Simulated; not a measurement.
# The cost of calculations on InSi11N16H

The system is a supercell of composition InSi11N16H with a charge of +1 per cell. A run at the PBE0 level (29 atoms, 1×1×1 shifted k mesh) needed 23 s, on 8 threads of an Intel Xeon Platinum 8175M (Skylake), building on an earlier run. Every run below took under a minute.

Cell: 29 atoms, edges of 7.663, 7.663 and 5.852 Å, angles of 90°, 90° and 120°, 10.26 Å³ per atom. Single points with forces, run with an electronic-structure code. Settings: a 1×1×1 shifted k mesh; spin-polarised; total moment held. Each run used 8 threads of an Intel Xeon 6975P-C (Granite Rapids).
- LDA (plane waves to 420 eV with PAW (an earlier set)): 3.1 s; gap 0.13 eV, largest force 0.311 eV/Å, net moment 1.00 μB
- PBE (plane waves to 550 eV with PAW (an earlier set)): 3.2 s; gap 0.13 eV, largest force 0.034 eV/Å, net moment 1.00 μB
- r²SCAN (plane waves to 500 eV with PAW (an earlier set)): 6.1 s; gap 0.14 eV, largest force 0.439 eV/Å, net moment 1.00 μB

No ratio to PBE is drawn for r²SCAN, since the runs differ in settings.

Cell: 29 atoms, edges of 7.663, 7.663 and 5.852 Å, angles of 90°, 90° and 120°, 10.26 Å³ per atom. Its atoms' positions may differ from those above. Single points with forces, run with an electronic-structure code. Settings: plane waves to 420 eV with PAW (an earlier set); a 1×1×1 shifted k mesh; spin-polarised; total moment held. Each one ran with 8 threads of an Intel Xeon Platinum 8175M (Skylake).
- PBE: 3.0 s; gap 0.21 eV, largest force 12.256 eV/Å, net moment 1.00 μB
- PBE0 (started from an earlier run): 23 s; gap 1.69 eV, largest force 13.117 eV/Å, net moment 1.00 μB

No ratio is drawn from the two times, since the runs differ in settings. From PBE to PBE0 the gap goes from 0.21 to 1.69 eV. At one k point in this cell, the results of PBE0 may be off. The forces show that the atoms are well away from equilibrium.

The PBE0 run was launched with `dft run input.yaml --threads 8 --pin off --max-ram 18841MiB --backend cpu --events-out ev --progress --plain --runs-dir out`.

Each time is the wall time of a single run on a host shared with other jobs, which makes it rough. The program was a development build of December 2026, and later builds may differ in speed. With spin, its times can include a search for a lower state. Gaps lie between the cell's highest filled and lowest empty level on the k mesh. The 1×1×1 mesh is coarse, and a denser one would cost more. Results belong to these settings; their convergence is not shown here.
